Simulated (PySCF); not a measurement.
# The cost of calculations on C4H3F3O2

C4H3F3O2 (SMILES O=C(C1CO1)C(F)(F)F) has 12 atoms, and is taken here as neutral and with spin multiplicity 1. An NMR calculation at the PBE0/pcSseg-1 level (168 basis functions) took 16 s in PySCF, on 1 thread of an Arm Neoverse V2. Every run below took under a minute.

Neighbour distances: C–F 1.33 to 1.35 Å, C–O 1.19 to 1.40 Å, C–C 1.48 to 1.56 Å, C–H 1.08 to 1.09 Å. NMR calculations with field gradients, computed with PySCF 2.14.0 (with in-house routines). Settings: density fitting. Each run used 1 thread of an Arm Neoverse V2.

| Method | Basis | Mean C shielding (ppm) | Mean H shielding (ppm) | HOMO–LUMO gap (eV) | Wall time | Notes |
| --- | --- | --- | --- | --- | --- | --- |
| revPBE | pcSseg-0 (87 functions) | 73.1 | 29.46 | 3.36 | 10 s | also a triplet excitation |
| PBE0 | pcSseg-1 (168 functions) | 81.5 | 28.50 | 6.28 | 16 s |  |
| ωB97X-D | pcSseg-1 (168 functions) | 81.6 | 28.61 | 10.08 | 20 s |  |

No ratio to revPBE/pcSseg-0 is drawn for PBE0/pcSseg-1 or ωB97X-D/pcSseg-1, since the runs differ in settings.

Each time is the wall time of a single run on a host shared with other jobs, which makes it rough. Results belong to these settings; their convergence is not shown here.
